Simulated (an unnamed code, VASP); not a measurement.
# ScSi23HO48: results and run times by method

The system is a supercell of composition ScSi23HO48. A run at the HSE06 level (73 atoms, 1×1×1 k mesh) took 8.3 min in VASP, on one NVIDIA H100 GPU and 4 MPI ranks on an AMD EPYC 7R13 (Zen 3).

Cell: 73 atoms, edges of 10.042, 10.042 and 11.019 Å, angles of 90°, 90° and 120°, 13.18 Å³ per atom. Single points with forces and stress, computed with VASP 6.6.1. Settings: a 1×1×1 k mesh; no spin polarisation.

| Method | Basis | Gap (eV) | Pressure (GPa) | Largest force (eV/Å) | Wall time | Hardware | Notes |
| --- | --- | --- | --- | --- | --- | --- | --- |
| PBE | PAW (H, O, Sc_sv, Si), 520 eV | 5.22 | 1.1 | 0.086 | 6.9 min | 1 MPI rank, Intel Xeon |  |
| r²SCAN | PAW (H, O, Sc_sv, Si), 580 eV | 5.82 | −4.1 | 0.482 | 24 min | 1 MPI rank, Intel Xeon |  |
| HSE06 | PAW (H, O, Sc_sv, Si), 520 eV | 6.98 | −4.2 | 0.557 | 8.3 min | 1 × NVIDIA H100 + 4 MPI ranks, AMD EPYC 7R13 (Zen 3) | PRECFOCK = Fast; also fields on a grid |

No ratio to PBE is drawn for r²SCAN or HSE06, since the runs differ in hardware or settings. The gap is 1.76 eV wider with HSE06 than with PBE. The times of r²SCAN and HSE06 include a first step with PBE, which took 6.9 min and 2.2 min. A busy host probably lengthened the run of HSE06.

The cell is the same as above. Single points with forces, run with the unnamed code. Settings: a 1×1×1 k mesh; no spin polarisation. Hardware for each run: 8 threads of an Arm Neoverse V1.

| Method | Basis | Gap (eV) | Largest force (eV/Å) | Notes |
| --- | --- | --- | --- | --- |
| PBE | PAW (an earlier set), 420 eV | 5.23 | 0.033 | started from an earlier run |
| r²SCAN | PAW (an earlier set), 500 eV | 5.83 | 0.457 |  |
| HSE06 | PAW (an earlier set), 420 eV | 6.99 | 0.558 | started from an earlier run; also populations and analysis of states |

No ratio to PBE is drawn for r²SCAN or HSE06, since the runs differ in settings. The gap is 1.76 eV wider with HSE06 than with PBE.

Each step of the HSE06 (VASP) run was launched with `mpirun -np 4 vasp_gam > vasp.out`.

Times are wall-clock times, each measured once on a shared host, where other jobs can slow it. Other jobs may have used the GPU too. The unnamed code was a development build of December 2026. Gaps lie between the cell's highest filled and lowest empty level on the k mesh. The 1×1×1 mesh is coarse, and a denser one would cost more. The results hold for the settings shown, and need not be converged.
